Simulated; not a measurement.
# What PBE and PBE0 cost for Si3Se6

Si3Se6 has 9 atoms, and is taken here as neutral and with spin multiplicity 3, which need not be its ground state. A run at the PBE0-D4/def2-SVP level (246 basis functions) needed 53 s, on 4 threads of an Arm Neoverse V2.

Neighbour distances: Si–Se 2.11 to 2.56 Å. Single points, computed with an electronic-structure code. Settings: def2-SVP (246 functions); unrestricted; no search from other starts. Hardware for each run: 4 threads of an Arm Neoverse V2.

| Method | Energy (hartree) | Wall time | Notes |
| --- | --- | --- | --- |
| PBE-D4 | −15273.45459 | 17 s | started from an earlier run |
| PBE0-D4 | −15273.96020 | 53 s |  |

No cost ratio is given, since the runs differ in settings.

The PBE0-D4 run was launched with `dft run in.yaml --threads 4 --pin off --events-out ev --progress --plain --max-ram 6963MiB`.

Times are wall-clock times, each measured once on a host shared with other jobs, which makes it rough. The times of the program are those of a development build of December 2026. Results belong to these settings; their convergence is not shown here.
